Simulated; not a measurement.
# How long does CCSD(T) take for C4H7BOSi?

C4H7BOSi (SMILES B[Si]1(O)C=CC=C1) has 14 atoms, and is taken here as neutral and with spin multiplicity 1. A run at the CCSD(T)/def2-SVP level (137 basis functions) needed 23 s, on 2 threads of an Intel Xeon Platinum 8488C (Sapphire Rapids). Every run below took under a minute.

Neighbour distances include: Si–O 1.67 Å, Si–C 1.87 to 1.88 Å, B–Si 2.00 Å, C–C 1.35 to 1.48 Å. Single points, computed with an electronic-structure code. Hardware for each run: 2 threads of an Intel Xeon Platinum 8488C (Sapphire Rapids).

| Method | Basis | Energy (hartree) | Correlation energy (hartree) | Wall time | Notes |
| --- | --- | --- | --- | --- | --- |
| MP2 | def2-TZVPP (326 functions) | −545.19915 | −1.08059 | 14 s | 11 frozen orbitals |
| CCSD(T) | def2-SVP (137 functions) | −544.68633 | −0.97017 | 23 s | 11 frozen orbitals |

No cost ratio is given, since the runs differ in settings.

Another geometry was used too. Neighbour distances include: Si–O 1.65 Å, Si–C 1.90 to 1.91 Å, B–Si 1.95 Å, C–C 1.34 to 1.45 Å. Single point, run with an electronic-structure code. Settings: def2-SVP (137 functions); no search from other starts. r²SCAN-D4 took 2.2 s on 2 threads of an Intel Xeon Platinum 8488C (Sapphire Rapids). Result: energy −545.70167 hartree, HOMO–LUMO gap 2.51 eV.

The CCSD(T)/def2-SVP run was launched with `dft run input.yaml --threads 2 --pin off --max-ram 5220MiB --events-out events.jsonl --progress --plain --runs-dir runs`.

Times are wall-clock times, each measured once on a shared host, where other jobs can slow it. The times of the program are those of a development build of December 2026. Unless noted, its times include a search for a lower state from other starts. The results hold for the settings shown, and need not be converged.
